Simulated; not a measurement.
Li15CaNb16O48 at 3 levels of theory: results, times and hardware

The system is a supercell of composition Li15CaNb16O48. A run at the HSE06 level (80 atoms, 1×1×1 k mesh) finished in 95 s, on 8 threads of an AMD EPYC 9R45 (Zen 5), building on an earlier run. Every run below took under five minutes.

Cell: 80 atoms, edges of 11.101 Å, angles of 55.7°, 10.90 Å³ per atom. Single points with forces, run with an electronic-structure code. Settings: a 1×1×1 k mesh; spin-polarised; total moment held. Each run used 8 threads of an AMD EPYC 9R45 (Zen 5).

Method  Basis                         Gap (eV)  Largest force (eV/Å)  Net moment (μB)  Wall time  Notes
PBE     PAW (an earlier set), 420 eV  0.24      0.011                 1.00             2.6 s      started from an earlier run
r²SCAN  PAW (an earlier set), 500 eV  0.37      0.158                 1.00             17 s
HSE06   PAW (an earlier set), 420 eV  0.75      0.513                 1.00             95 s       started from an earlier run; also populations, field gradients and analysis of states

No ratio to PBE is drawn for r²SCAN or HSE06, since the runs differ in settings. The gap is 0.51 eV wider with HSE06 than with PBE. At one k point in this cell, the results of HSE06 may be off.

The HSE06 run was launched with:
    dft run input.yaml --threads 8 --pin off --max-ram 19783MiB --backend cpu --events-out ev --progress --plain --runs-dir out

Times are wall-clock times, each measured once on a shared host, where other jobs can slow it. The times of the program are those of a development build of December 2026. With spin, its times can include a search for a lower state. Gaps lie between the cell's highest filled and lowest empty level on the k mesh. The 1×1×1 mesh is coarse, and a denser one would cost more. The results hold for the settings shown, and need not be converged.
